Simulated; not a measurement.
# How long does PBE0 take for B3P3H12?

B3P3H12 has 18 atoms, and is taken here as neutral and with spin multiplicity 3, which need not be its ground state. A run at the PBE0-D4/def2-TZVP level (276 basis functions) took 85 s, on 4 threads of an Arm Neoverse V2. Every run below took under five minutes.

Neighbour distances: B–P 1.95 Å, P–H 1.42 Å, B–H 1.21 to 1.22 Å. Single points, computed with an electronic-structure code. Settings: def2-TZVP (276 functions); unrestricted; no search from other starts. Each run used 4 threads of an Arm Neoverse V2.
- PBE-D4 (started from an earlier run): 23 s; energy −1105.12852 hartree
- PBE0-D4: 85 s; energy −1105.23245 hartree

No cost ratio is given, since the runs differ in settings.

The PBE0-D4 run was launched with `dft run in.yaml --threads 4 --pin off --events-out ev --progress --plain --max-ram 4787MiB`.

Each time is the wall time of a single run on a host shared with other jobs, which makes it rough. The times of the program are those of a development build of December 2026. The results hold for the settings shown, and need not be converged.
